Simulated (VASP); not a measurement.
# What PBE and r²SCAN cost for Ni2SbTe

The system is a crystal of composition Ni2SbTe. A relaxation of cell and atoms at the r²SCAN level (4 atoms, 12×12×8 k mesh) took 18 min in VASP, with 1 MPI rank on an Intel Xeon.

Starting cell: 4 atoms, space group P-6m2, edges of 3.966, 3.966 and 5.203 Å, angles of 90°, 90° and 120°, 17.72 Å³ per atom. Relaxations of cell and atoms, run with VASP 6.6.1. Settings: plane waves to 600 eV with PAW (Ni, Sb, Te); no spin polarisation.
- PBE (12×12×10 mesh): 9.8 min with 1 MPI rank on an AMD EPYC (Zen 5); relaxed volume 18.14 Å³/atom, no gap
- r²SCAN (12×12×8 mesh): 18 min with 1 MPI rank on an Intel Xeon; relaxed volume 17.71 Å³/atom, no gap

No cost ratio is given, since the runs differ in hardware and settings. The time of r²SCAN includes a first step with PBE, which took 80 s.

Each step of the r²SCAN run was launched with `mpirun -np 1 vasp_std > vasp.out`.

Times are wall-clock times, each measured once on a shared host, where other jobs can slow it. The results hold for the settings shown, and need not be converged.
